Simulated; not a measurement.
# What PBE and CCSD(T) cost for Hf2Si2

Hf2Si2 has 4 atoms, and is taken here as neutral and with spin multiplicity 1. A run at the CCSD(T)/def2-TZVPP level (196 basis functions) finished in 65 s, on 4 threads of an Arm Neoverse V2, building on an earlier run. Every run below took under five minutes.

Neighbour distances: Hf–Hf 2.81 Å, Hf–Si 2.52 Å, Si–Si 2.73 Å. Single points, run with an electronic-structure code. Settings: no search from other starts; core potential; started from an earlier run. Hardware for each run: 4 threads of an Arm Neoverse V2.

| Method | Basis | Energy (hartree) | Correlation energy (hartree) | HOMO–LUMO gap (eV) | Wall time | Notes |
| --- | --- | --- | --- | --- | --- | --- |
| PBE-D4 | def2-TZVP (154 functions) | −674.67573 | – | 0.83 | 1.8 s |  |
| r²SCAN-D4 | def2-TZVP (154 functions) | −674.87828 | – | 1.08 | 3.9 s |  |
| CAM-B3LYP-D4 | def2-TZVP (154 functions) | −674.75594 | – | 4.27 | 3.0 s |  |
| HSE06-D4 | def2-TZVP (154 functions) | −674.61450 | – | 1.59 | 2.2 s |  |
| ωB97X-V | def2-TZVP (154 functions) | −674.67992 | – | 5.76 | 11 s |  |
| B2PLYP | def2-TZVP (154 functions) | −674.44142 | – | – | 4.6 s | 10 frozen orbitals |
| MP2 | def2-TZVP (154 functions) | −673.48970 | −0.89698 | – | 1.6 s | 10 frozen orbitals |
| RPA@PBE | def2-TZVP (154 functions) | −673.77707 | −1.25224 | – | 3.7 s | 10 frozen orbitals |
| CCSD(T) | def2-TZVPP (196 functions) | −673.57378 | −0.97921 | – | 65 s | 10 frozen orbitals |

No ratio to PBE-D4/def2-TZVP is drawn for the higher levels, because of different settings or a start from an earlier run. The T1 diagnostic reaches 0.046, so coupled cluster is less dependable here than usual.

The CCSD(T)/def2-TZVPP run was launched with `dft run in.yaml --threads 4 --pin off --events-out ev --progress --plain --max-ram 3916MiB`.

Times are wall-clock times, each measured once on a shared host, where other jobs can slow it. The program was a development build of December 2026, and later builds may differ in speed. Results belong to these settings; their convergence is not shown here.
